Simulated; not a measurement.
# Timings for Cd4O3: PBE and r²SCAN

The system is a crystal of composition Cd4O3. A run at the r²SCAN level (7 atoms, 10×10×4 k mesh) finished in 49 s, on 1 thread of an Arm Neoverse V2. Every run below took under a minute.

Cell: 7 atoms, space group P4/mmm, edges of 3.301, 3.301 and 10.179 Å, angles of 90°, 15.84 Å³ per atom. Single points with forces and stress, run with an electronic-structure code. Settings: no spin polarisation. Each run used 1 thread of an Arm Neoverse V2.

| Method | Basis | k mesh | Gap (eV) | Pressure (GPa) | Largest force (eV/Å) | Wall time |
| --- | --- | --- | --- | --- | --- | --- |
| PBE | PAW, 420 eV | 6×6×2 | none | 0.0 | 0.023 | 5.8 s |
| r²SCAN | PAW, 500 eV | 10×10×4 | none | −4.2 | 0.129 | 49 s |

No ratio is drawn from the two times, since the runs differ in settings.

The r²SCAN run was launched with `dft run input.yaml --threads 1 --pin off --max-ram 2560MiB --backend cpu --events-out ev --progress --plain --runs-dir out`.

Each time is the wall time of a single run on a shared host, where other jobs can slow it. The program was a development build of December 2026, and later builds may differ in speed. The results hold for the settings shown, and need not be converged.
